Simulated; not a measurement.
Timings for C2H4BF2: HF and r²SCAN

C2H4BF2 (SMILES F[B+]CCF) has 9 atoms, and is taken here with a charge of +1 and with spin multiplicity 1. A run at the r²SCAN-D4/def2-SVP level (90 basis functions) needed 5.7 s, on 1 thread of an AMD EPYC (Zen 3). Every run below took under ten seconds.

Neighbour distances include: C–F 1.35 Å, B–F 1.23 Å, C–C 1.58 Å, B–C 1.47 Å. Single points, computed with an electronic-structure code. Hardware for each run: 1 thread of an AMD EPYC (Zen 3).

Method     Basis                    Energy (hartree)  Wall time  Notes
r²SCAN-D4  def2-SVP (90 functions)  −302.48261        5.7 s      no search from other starts
HF         STO-3G (29 functions)    −297.39760        1.1 s

No cost ratio is given, since the runs differ in settings.

The r²SCAN-D4/def2-SVP run was launched with:
    dft run input.yaml --threads 1 --pin off --max-ram 2610MiB --events-out events.jsonl --progress --plain --runs-dir runs

Each time is the wall time of a single run on a host shared with other jobs, which makes it rough. The program was a development build of December 2026, and later builds may differ in speed. Unless noted, its times include a search for a lower state from other starts. Results belong to these settings; their convergence is not shown here.
